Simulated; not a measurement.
# How long does CCSD(T) take for NiP2H6Cl2?

NiP2H6Cl2 has 11 atoms, and is taken here as neutral and with spin multiplicity 3, which need not be its ground state. A run at the CCSD(T)/def2-SVP level (133 basis functions) finished in 44 s, on 4 threads of an Intel Xeon 6975P-C (Granite Rapids), building on an earlier run.

Neighbour distances: Ni–Cl 2.21 Å, Ni–P 2.29 Å, P–H 1.43 Å. Single points, computed with an electronic-structure code. Settings: unrestricted; no search from other starts. Each run used 4 threads of an Intel Xeon 6975P-C (Granite Rapids).

| Method | Basis | Energy (hartree) | Correlation energy (hartree) | Wall time | Notes |
| --- | --- | --- | --- | --- | --- |
| PBE-D4 | def2-TZVP (229 functions) | −3114.27558 | – | 3.1 s | started from an earlier run |
| r²SCAN-D4 | def2-TZVP (229 functions) | −3115.08455 | – | 8.0 s | started from an earlier run |
| HF | 6-31G (91 functions) | −3110.48845 | – | 2.7 s |  |
| B3LYP-D4 | 6-31G (91 functions) | −3114.84781 | – | 3.4 s |  |
| PBE0-D4 | def2-TZVP (229 functions) | −3114.40000 | – | 16 s | started from an earlier run |
| PBE-QIDH | def2-TZVP (229 functions) | −3113.84734 | – | 13 s | 25 frozen orbitals; started from an earlier run |
| MP2 | def2-TZVP (229 functions) | −3112.23165 | −1.25705 | 7.0 s | 25 frozen orbitals; started from an earlier run |
| RPA@PBE | def2-TZVP (229 functions) | −3112.86225 | −2.11828 | 6.0 s | 25 frozen orbitals; started from an earlier run |
| CCSD(T) | def2-SVP (133 functions) | −3111.18157 | −0.96603 | 44 s | 25 frozen orbitals; started from an earlier run |

On like hardware and at like settings, B3LYP-D4/6-31G took about 1.3 times as long as HF/6-31G. No ratio to HF/6-31G is drawn for the other higher levels, since the runs differ in settings.

The CCSD(T)/def2-SVP run was launched with `dft run in.yaml --threads 4 --pin off --events-out ev --progress --plain --max-ram 8704MiB`.

Each time is the wall time of a single run on a host shared with other jobs, which makes it rough. The times of the program are those of a development build of December 2026. Results belong to these settings; their convergence is not shown here.
